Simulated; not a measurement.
# The cost of calculations on TaI3

The system is a crystal of composition TaI3. A run at the r²SCAN level (4 atoms, 6×6×10 k mesh) finished in 2.4 min, on 1 thread of an Arm Neoverse N1. Every run below took under ten minutes.

Cell: 4 atoms, space group P-6m2, edges of 8.527, 8.527 and 3.594 Å, angles of 90°, 90° and 120°, 56.58 Å³ per atom. Single points with forces and stress, run with an electronic-structure code. Settings: a 6×6×10 k mesh; no spin polarisation. Hardware for each run: 1 thread of an Arm Neoverse N1.

| Method | Basis | Gap (eV) | Pressure (GPa) | Largest force (eV/Å) | Wall time | Notes |
| --- | --- | --- | --- | --- | --- | --- |
| PBE | PAW, 420 eV | none | 0.0 | 0.001 | 5.7 min | also bands on a path, DOS, Bader charges, populations and fields on a grid |
| r²SCAN | PAW, 500 eV | none | −0.3 | 0.055 | 2.4 min |  |

No cost ratio is given, since the runs differ in settings.

The r²SCAN run was launched with `dft run input.yaml --threads 1 --pin off --max-ram 2560MiB --backend cpu --events-out ev --progress --plain --runs-dir out`.

Each time is the wall time of a single run on a shared host, where other jobs can slow it. The times of the program are those of a development build of December 2026. The results hold for the settings shown, and need not be converged.
